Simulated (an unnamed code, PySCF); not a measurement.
# Timings for C4H4B2F2S: r²SCAN, CCSD(T) and more

C4H4B2F2S (SMILES Bc1cc(B(F)F)cs1) has 13 atoms, and is taken here as neutral and with spin multiplicity 1. A run at the CCSD(T)/def2-SVP level (150 basis functions) took 47 s in the unnamed code, on 4 threads of an Arm Neoverse V1.

Neighbour distances include: C–S 1.70 to 1.76 Å, B–F 1.32 to 1.33 Å, C–C 1.39 to 1.42 Å, B–C 1.52 to 1.54 Å. Single points, computed with the unnamed code. Each one ran with 4 threads of an Arm Neoverse V1.

| Method | Basis | Energy (hartree) | Correlation energy (hartree) | Wall time | Notes |
| --- | --- | --- | --- | --- | --- |
| MP2 | def2-TZVPP (346 functions) | −801.35927 | −1.48031 | 13 s | 13 frozen orbitals |
| CCSD(T) | def2-SVP (150 functions) | −800.52427 | −1.25966 | 47 s | 13 frozen orbitals |

No ratio is drawn from the two times, since the runs differ in settings.

Another geometry was used too. Neighbour distances include: C–S 1.70 to 1.75 Å, B–F 1.32 Å, C–C 1.37 to 1.42 Å, B–C 1.52 to 1.54 Å. NMR calculation with field gradients, run with PySCF 2.14.0 (with in-house routines). Settings: pcSseg-1 (180 functions); density fitting; PBE0. Result: mean C shielding 31.0 ppm, mean H shielding 23.88 ppm, HOMO–LUMO gap 5.52 eV.

Neighbour distances include: C–S 1.70 to 1.75 Å, B–F 1.32 Å, C–C 1.37 to 1.42 Å, B–C 1.52 to 1.54 Å. Single point, computed with the unnamed code. Settings: def2-SVP (150 functions); no search from other starts. r²SCAN-D4 took 2.3 s on 4 threads of an Arm Neoverse V1. Result: energy −801.86951 hartree.

The CCSD(T)/def2-SVP run was launched with `dft run input.yaml --threads 4 --pin off --max-ram 7830MiB --events-out events.jsonl --progress --plain --runs-dir runs`.

Times are wall-clock times, each measured once on a host shared with other jobs, which makes it rough. The times of the unnamed code are those of a development build of December 2026. Unless noted, its times include a search for a lower state from other starts. Results belong to these settings; their convergence is not shown here.
